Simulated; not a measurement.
# The cost of calculations on Pb33S32

The system is a supercell of composition Pb33S32 with a charge of +3 per cell. A run at the HSE06 level (65 atoms, 1×1×1 shifted k mesh) needed 71 s, on one NVIDIA GB200 GPU and 8 threads of an Arm Neoverse V2. Every run below took under five minutes.

Cell: 65 atoms, edges of 11.800 Å, angles of 90°, 25.28 Å³ per atom. Single point with forces, populations and analysis of states, run with an electronic-structure code. Settings: plane waves to 420 eV with PAW; a 1×1×1 shifted k mesh; spin-polarised; symmetry off. HSE06 took 71 s on one NVIDIA GB200 GPU and 8 threads of an Arm Neoverse V2. Result: largest force 0.118 eV/Å.

At one k point in this cell, the results of HSE06 may be off.

Starting cell: 65 atoms, edges of 11.800 Å, angles of 90°, 25.28 Å³ per atom. Its atoms' positions may differ from those above. Relaxation of the atoms, run with an electronic-structure code. Further output: populations. Settings: plane waves to 420 eV with PAW; a 1×1×1 shifted k mesh; spin-polarised; symmetry off. PBEsol took 12 s on one NVIDIA GB200 GPU and 8 threads of an Arm Neoverse V2. Result: no gap.

The HSE06 run was launched with `dft run in.yaml --threads 8 --pin off --max-ram 118750MiB --runs-dir r --events-out ev --progress --plain --backend cuda --devices 0, --max-vram 170GiB`.

Times are wall-clock times, each measured once on a host shared with other jobs, which makes it rough. Other jobs may have used the GPU too. The times of the program are those of a development build of December 2026. With spin, its times can include a search for a lower state. The 1×1×1 mesh is coarse, and a denser one would cost more. Some runs may not have reached the lowest state. Results belong to these settings; their convergence is not shown here.
